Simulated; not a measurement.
# How long does CCSD(T) take for Si2H5O?

Si2H5O has 8 atoms, and is taken here with a charge of +1 and with spin multiplicity 1. A run at the CCSD(T)/def2-TZVPP level (185 basis functions) needed 36 s, on 2 threads of an Arm Neoverse V1. Every run below took under a minute.

Neighbour distances: Si–Si 2.42 Å, Si–O 1.49 Å, Si–H 1.48 Å, H–H 0.76 Å. No bond of normal length joins Si2H3O and H2, which come within 2.29 Å. Single points, run with an electronic-structure code. Settings: def2-TZVPP (185 functions). Each one ran with 2 threads of an Arm Neoverse V1.

| Method | Energy (hartree) | Correlation energy (hartree) | HOMO–LUMO gap (eV) | Wall time | Notes |
| --- | --- | --- | --- | --- | --- |
| PBE-D4 | −656.54297 | – | – | 2.0 s |  |
| r²SCAN-D4 | −656.82474 | – | – | 3.6 s |  |
| B3LYP-D4 | −656.97366 | – | – | 3.3 s |  |
| PBE0-D4 | −656.58706 | – | 6.79 | 3.5 s |  |
| ωB97M-V | −656.83982 | – | – | 9.5 s |  |
| CCSD(T) | −655.89364 | −0.54235 | – | 36 s | 11 frozen orbitals |

On like hardware and at like settings, r²SCAN-D4 took about 1.8 times as long as PBE-D4, ωB97M-V about 4.9 times and CCSD(T) about 18 times.

The CCSD(T) run was launched with `dft run in.yaml --threads 2 --pin off --events-out ev --progress --plain --max-ram 4352MiB`.

Times are wall-clock times, each measured once on a shared host, where other jobs can slow it. The times of the program are those of a development build of December 2026. Unless noted, its times include a search for a lower state from other starts. The results hold for the settings shown, and need not be converged.
